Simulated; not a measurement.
C8H12AuN4: results and run times by method

C8H12AuN4 has 25 atoms, and is taken here with a charge of +2 and with spin multiplicity 2. A run at the PBE0-D4/def2-TZVP level (484 basis functions) finished in 60 s, on 6 threads of an Intel Xeon at 2.5 GHz. Every run below took under five minutes.

Neighbour distances: Au–N 1.97 Å, C–N 1.17 Å, C–C 1.45 to 1.46 Å, C–H 1.11 Å. No bond of normal length joins C4H6AuN2, C2H3N and C2H3N, which come within 2.73 Å. Single points, computed with an electronic-structure code. Settings: def2-TZVP (484 functions); unrestricted; no search from other starts; core potential. Each one ran with 6 threads of an Intel Xeon at 2.5 GHz.

Method    Energy (hartree)  Wall time  Notes
PBE-D4    −665.76094        28 s       started from an earlier run
BHLYP-D4  −665.91188        68 s       started from an earlier run
PBE0-D4   −665.72096        60 s

No ratio to PBE-D4 is drawn for BHLYP-D4 or PBE0-D4, because of different settings or a start from an earlier run.

The PBE0-D4 run was launched with:
    dft run in.yaml --threads 6 --pin off --events-out ev --progress --plain --max-ram 7833MiB

Times are wall-clock times, each measured once on a shared host, where other jobs can slow it. The program was a development build of December 2026, and later builds may differ in speed. The results hold for the settings shown, and need not be converged.
